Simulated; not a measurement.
# The cost of calculations on Cs

The system is a crystal of composition Cs. A run at the r²SCAN level (1 atom, 12×12×12 k mesh) finished in 83 s, on 1 thread of an Intel Xeon at 2.7 GHz. Every run below took under five minutes.

Cell: 1 atom, space group Pm-3m, edges of 5.043, 5.043 and 5.036 Å, angles of 90°, 128.09 Å³ per atom. Single points with forces, stress, bands on a path, DOS, Bader charges, populations and fields on a grid, run with an electronic-structure code. Settings: a 12×12×12 k mesh; no spin polarisation. Each one ran with 1 thread of an Intel Xeon at 2.7 GHz.

| Method | Basis | Gap (eV) | Pressure (GPa) | Wall time |
| --- | --- | --- | --- | --- |
| PBE | PAW, 420 eV | none | 0.0 | 30 s |
| PBEsol | PAW, 420 eV | none | −0.1 | 45 s |
| r²SCAN | PAW, 500 eV | none | 0.0 | 83 s |

No ratio to PBE is drawn for r²SCAN, since the runs differ in settings.

The r²SCAN run was launched with `dft run input.yaml --threads 1 --pin off --max-ram 2560MiB --backend cpu --events-out ev --progress --plain --runs-dir out`.

Each time is the wall time of a single run on a shared host, where other jobs can slow it. The program was a development build of December 2026, and later builds may differ in speed. The results hold for the settings shown, and need not be converged.
